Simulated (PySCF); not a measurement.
# How long does PBE0 take for CH4AsGeO2?

CH4AsGeO2 (SMILES O=[C]([O-])[GeH2][AsH2]) has 9 atoms, and is taken here with a charge of −1 and with spin multiplicity 1. An NMR calculation at the PBE0/pcSseg-1 level (153 basis functions) finished in 29 s in PySCF, on 1 thread of an Arm Neoverse N1. Every run below took under a minute.

Neighbour distances include: Ge–As 2.44 Å, Ge–C 2.30 Å, C–O 1.19 Å, As–H 1.51 Å. NMR calculations, run with PySCF 2.14.0 (with in-house routines). Settings: density fitting. Hardware for each run: 1 thread of an Arm Neoverse N1.

| Method | Basis | Mean C shielding (ppm) | Mean H shielding (ppm) | HOMO–LUMO gap (eV) | Wall time | Notes |
| --- | --- | --- | --- | --- | --- | --- |
| PBE0 | pcSseg-1 (153 functions) | 37.7 | 28.98 | 5.30 | 29 s | also field gradients |
| ωB97X-D | STO-3G (55 functions) | 143.9 | 32.44 | 9.92 | 7.7 s |  |

No ratio is drawn from the two times, since the runs differ in settings.

Each time is the wall time of a single run on a host shared with other jobs, which makes it rough. The results hold for the settings shown, and need not be converged.
